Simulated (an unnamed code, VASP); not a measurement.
Timings for KAuF2: r²SCAN

The system is a crystal of composition KAuF2. A relaxation of cell and atoms at the r²SCAN+rVV10 level (8 atoms, 6×6×6 k mesh) finished in 2.4 h in VASP, with 1 MPI rank on an AMD EPYC (Zen 5).

Starting cell: 8 atoms, space group I4/mcm, edges of 5.374 Å, angles of 106.9°, 106.9° and 114.8°, 14.84 Å³ per atom. Relaxation of cell and atoms, computed with VASP 6.6.1. Settings: plane waves to 660 eV with PAW (Au, F, K_sv); a 6×6×6 k mesh; no spin polarisation. r²SCAN+rVV10 took 2.4 h with 1 MPI rank on an AMD EPYC (Zen 5). Result: relaxed volume 14.61 Å³/atom, no gap.

The time of r²SCAN+rVV10 includes a first relaxation with PBE, which took 26 min.

Starting cell: 8 atoms, space group I4/mcm, edges of 6.017 Å, angles of 104.8°, 104.8° and 119.2°, 20.50 Å³ per atom. Relaxation of cell and atoms, run with the unnamed code. Settings: plane waves to 420 eV with PAW; a 4×4×4 k mesh; no spin polarisation; PBEsol. Result: relaxed volume 14.84 Å³/atom, no gap.

Each step of the r²SCAN+rVV10 run was launched with:
    mpirun -np 1 vasp_std > vasp.out

Each time is the wall time of a single run on a shared host, where other jobs can slow it. Results belong to these settings; their convergence is not shown here.
